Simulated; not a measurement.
# C5H4ClF3 at 3 levels of theory: results, times and hardware

C5H4ClF3 (SMILES FC(F)(F)C=CC=CCl) has 13 atoms, and is taken here as neutral and with spin multiplicity 1. A run at the CCSD(T)/def2-SVP level (150 basis functions) finished in 3.6 min, on 2 threads of an Intel Xeon at 2.5 GHz (Skylake/Cascade Lake).

Neighbour distances: C–Cl 1.72 Å, C–F 1.34 to 1.35 Å, C–C 1.35 to 1.49 Å, C–H 1.09 to 1.10 Å. Single points, run with an electronic-structure code. Hardware for each run: 2 threads of an Intel Xeon at 2.5 GHz (Skylake/Cascade Lake).

| Method | Basis | Energy (hartree) | Correlation energy (hartree) | Wall time | Notes |
| --- | --- | --- | --- | --- | --- |
| MP2 | def2-TZVPP (346 functions) | −951.39457 | −1.71833 | 66 s | 13 frozen orbitals |
| CCSD(T) | def2-SVP (150 functions) | −950.35609 | −1.42738 | 3.6 min | 13 frozen orbitals |

No cost ratio is given, since the runs differ in settings.

Another geometry was used too. Neighbour distances: C–Cl 1.70 Å, C–F 1.34 to 1.35 Å, C–C 1.33 to 1.49 Å, C–H 1.08 Å. Single point, computed with an electronic-structure code. Settings: def2-SVP (150 functions); no search from other starts. r²SCAN-D4 took 8.4 s on 2 threads of an Intel Xeon at 2.5 GHz (Skylake/Cascade Lake). Result: energy −951.86104 hartree, HOMO–LUMO gap 3.90 eV.

The CCSD(T)/def2-SVP run was launched with `dft run input.yaml --threads 2 --pin off --max-ram 5220MiB --events-out events.jsonl --progress --plain --runs-dir runs`.

Times are wall-clock times, each measured once on a shared host, where other jobs can slow it. The program was a development build of December 2026, and later builds may differ in speed. Unless noted, its times include a search for a lower state from other starts. The results hold for the settings shown, and need not be converged.
